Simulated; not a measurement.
# Timings for Pb32Se33: PBEsol and HSE06

The system is a supercell of composition Pb32Se33 with a charge of −1 per cell. A run at the HSE06 level (65 atoms, 1×1×1 shifted k mesh) needed 3.1 min, on one NVIDIA GB300 GPU and 8 threads of an Arm Neoverse V2. Every run below took under five minutes.

Cell: 65 atoms, edges of 12.200 Å, angles of 90°, 27.94 Å³ per atom. Single point with forces, populations and analysis of states, computed with an electronic-structure code. Settings: plane waves to 420 eV with PAW; a 1×1×1 shifted k mesh; spin-polarised; symmetry off. HSE06 took 3.1 min on one NVIDIA GB300 GPU and 8 threads of an Arm Neoverse V2. Result: largest force 0.128 eV/Å.

At one k point in this cell, the results of HSE06 may be off.

Starting cell: 65 atoms, edges of 12.200 Å, angles of 90°, 27.94 Å³ per atom. Its atoms' positions may differ from those above. Relaxation of the atoms, computed with an electronic-structure code. Further output: populations. Settings: plane waves to 420 eV with PAW; a 1×1×1 shifted k mesh; spin-polarised; symmetry off. PBEsol took 15 s on one NVIDIA GB200 GPU and 8 threads of an Arm Neoverse V2. Result: no gap.

The HSE06 run was launched with `dft run in.yaml --threads 8 --pin off --max-ram 118750MiB --runs-dir r --events-out ev --progress --plain --backend cuda --devices 0,`.

Times are wall-clock times, each measured once on a shared host, where other jobs can slow it. Other jobs may have used the GPU too. The program was a development build of December 2026, and later builds may differ in speed. With spin, its times can include a search for a lower state. The 1×1×1 mesh is coarse, and a denser one would cost more. Some runs may not have reached the lowest state. The results hold for the settings shown, and need not be converged.
